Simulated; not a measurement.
# What r²SCAN and CCSD(T) cost for C2HOSn

C2HOSn (SMILES O[C+]=[C]=[Sn]) has 5 atoms, and is taken here with a charge of +1 and with spin multiplicity 1. A run at the CCSD(T)/def2-TZVPP level (157 basis functions) finished in 1.9 min, on 1 thread of an Intel Xeon at 2.5 GHz (Skylake/Cascade Lake).

Neighbour distances: Sn–C 2.04 Å, C–O 1.26 Å, C–C 1.24 Å, O–H 0.97 Å. Single points, computed with an electronic-structure code. Settings: core potential. Each run used 1 thread of an Intel Xeon at 2.5 GHz (Skylake/Cascade Lake).
- PBE0 (def2-TZVPD, 179 functions; also forces): 13 s; energy −365.89510 hartree, HOMO–LUMO gap 4.34 eV
- CCSD(T) (def2-TZVPP, 157 functions; 7 frozen orbitals): 1.9 min; energy −365.12090 hartree, correlation energy −0.83645 hartree

No ratio is drawn from the two times, since the runs differ in settings.

Another geometry was used too. Neighbour distances: Sn–C 2.13 Å, C–O 1.25 Å, C–C 1.25 Å, O–H 0.97 Å. Single point, computed with an electronic-structure code. Settings: def2-SVP (73 functions); no search from other starts; core potential. r²SCAN-D4 took 2.8 s on 1 thread of an Intel Xeon at 2.5 GHz (Skylake/Cascade Lake). Result: energy −365.87264 hartree.

The CCSD(T)/def2-TZVPP run was launched with `dft run input.yaml --threads 1 --pin off --max-ram 2610MiB --events-out events.jsonl --progress --plain --runs-dir runs`.

Times are wall-clock times, each measured once on a host shared with other jobs, which makes it rough. The program was a development build of December 2026, and later builds may differ in speed. Unless noted, its times include a search for a lower state from other starts. Results belong to these settings; their convergence is not shown here.
